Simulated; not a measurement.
# ZrSnTe3: results and run times by method

The system is a crystal of composition ZrSnTe3. A relaxation of cell and atoms at the r²SCAN+rVV10 level (10 atoms, 4×4×4 k mesh) finished in 2.6 min, on 4 threads of an Arm Neoverse V1. Every run below took under five minutes.

Starting cell: 10 atoms, space group R-3, edges of 8.180 Å, angles of 53.5°, 32.82 Å³ per atom. Relaxation of cell and atoms, computed with an electronic-structure code. Settings: plane waves to 500 eV with PAW; a 4×4×4 k mesh; no spin polarisation. r²SCAN+rVV10 took 2.6 min on 4 threads of an Arm Neoverse V1. Result: relaxed volume 33.59 Å³/atom, gap 0.28 eV.

Starting cell: 10 atoms, space group R-3, edges of 8.307 Å, angles of 53°, 33.91 Å³ per atom. Relaxation of cell and atoms, computed with an electronic-structure code. Settings: plane waves to 420 eV with PAW; a 4×4×4 k mesh; no spin polarisation. PBEsol took 64 s on 4 threads of an Arm Neoverse V1. Result: relaxed volume 32.82 Å³/atom, gap 0.07 eV.

The r²SCAN+rVV10 run was launched with `dft run input.yaml --threads 4 --pin off --max-ram 4608MiB --backend cpu --events-out ev --progress --plain --runs-dir out`.

Times are wall-clock times, each measured once on a host shared with other jobs, which makes it rough. The program was a development build of December 2026, and later builds may differ in speed. Gaps are read on the k mesh, which can miss the band edges. The results hold for the settings shown, and need not be converged.
